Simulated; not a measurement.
# How long does HSE06 take for B18N17?

The system is a supercell of composition B18N17. A run at the HSE06 level (35 atoms, 1×1×1 shifted k mesh) finished in 32 s, on one NVIDIA H100 GPU and 2 threads of an AMD EPYC 7R13 (Zen 3). Every run below took under a minute.

Cell: 35 atoms, edges of 7.465, 7.465 and 6.495 Å, angles of 90°, 90° and 120°, 8.96 Å³ per atom. Single points with forces, computed with an electronic-structure code. Settings: spin-polarised; total moment held. Each one ran with one NVIDIA H100 GPU and 2 threads of an AMD EPYC 7R13 (Zen 3).

| Method | Basis | k mesh | Gap (eV) | Largest force (eV/Å) | Net moment (μB) | Wall time |
| --- | --- | --- | --- | --- | --- | --- |
| LDA | PAW (an earlier set), 420 eV | 1×1×1 shifted | 0.53 | 0.354 | 1.00 | 19 s |
| PBE | PAW (an earlier set), 420 eV | 2×2×2 shifted | 0.70 | 0.306 | 1.00 | 13 s |
| r²SCAN | PAW (an earlier set), 500 eV | 1×1×1 shifted | 1.41 | 0.336 | 1.00 | 11 s |
| HSE06 | PAW (an earlier set), 420 eV | 1×1×1 shifted | 1.85 | 0.327 | 1.00 | 32 s |

No ratio to PBE is drawn for r²SCAN or HSE06, since the runs differ in settings. The gap is 1.32 eV wider with HSE06 than with LDA.

Times are wall-clock times, each measured once on a host shared with other jobs, which makes it rough. Other jobs may have used the GPU too. The program was a development build of December 2026, and later builds may differ in speed. With spin, its times can include a search for a lower state. Gaps lie between the cell's highest filled and lowest empty level on the k mesh. The 1×1×1 mesh is coarse, and a denser one would cost more. The results hold for the settings shown, and need not be converged.
